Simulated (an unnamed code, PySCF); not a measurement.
# C3H5NOSi at 4 levels of theory: results, times and hardware

C3H5NOSi (SMILES C=CO[SiH2]C#N) has 11 atoms, and is taken here as neutral and with spin multiplicity 1. A run at the MP2/def2-TZVPP level (267 basis functions) took 7.8 s in the unnamed code, on 2 threads of an Arm Neoverse V1.

Neighbour distances include: Si–O 1.67 Å, Si–C 1.86 Å, C–O 1.36 Å, C–N 1.16 Å. Single points, run with the unnamed code. Hardware for each run: 2 threads of an Arm Neoverse V1.

| Method | Basis | Energy (hartree) | Correlation energy (hartree) | Wall time | Notes |
| --- | --- | --- | --- | --- | --- |
| MP2 | def2-TZVPP (267 functions) | −535.89371 | −1.00789 | 7.8 s | 10 frozen orbitals |
| CCSD(T) | def2-SVP (113 functions) | −535.37978 | −0.89147 | 13 s | 10 frozen orbitals |

No ratio is drawn from the two times, since the runs differ in settings.

Another geometry was used too. Neighbour distances include: Si–O 1.66 Å, Si–C 1.86 Å, C–O 1.36 Å, C–N 1.16 Å. NMR calculation, computed with PySCF 2.14.0 (with in-house routines). Settings: pcSseg-2 (293 functions); density fitting; PBE0. Result: mean C shielding 54.3 ppm, mean H shielding 25.98 ppm, HOMO–LUMO gap 6.07 eV.

Another geometry was used too. Neighbour distances include: Si–O 1.62 Å, Si–C 1.86 Å, C–O 1.35 Å, C–N 1.14 Å. Single point, run with the unnamed code. Settings: def2-SVP (113 functions); no search from other starts. r²SCAN-D4 took 2.1 s on 2 threads of an Arm Neoverse V1. Result: energy −536.33416 hartree.

The MP2/def2-TZVPP run was launched with `dft run input.yaml --threads 2 --pin off --max-ram 4350MiB --events-out events.jsonl --progress --plain --runs-dir runs`.

Times are wall-clock times, each measured once on a host shared with other jobs, which makes it rough. The unnamed code was a development build of December 2026, and later builds may differ in speed. Unless noted, its times include a search for a lower state from other starts. The results hold for the settings shown, and need not be converged.
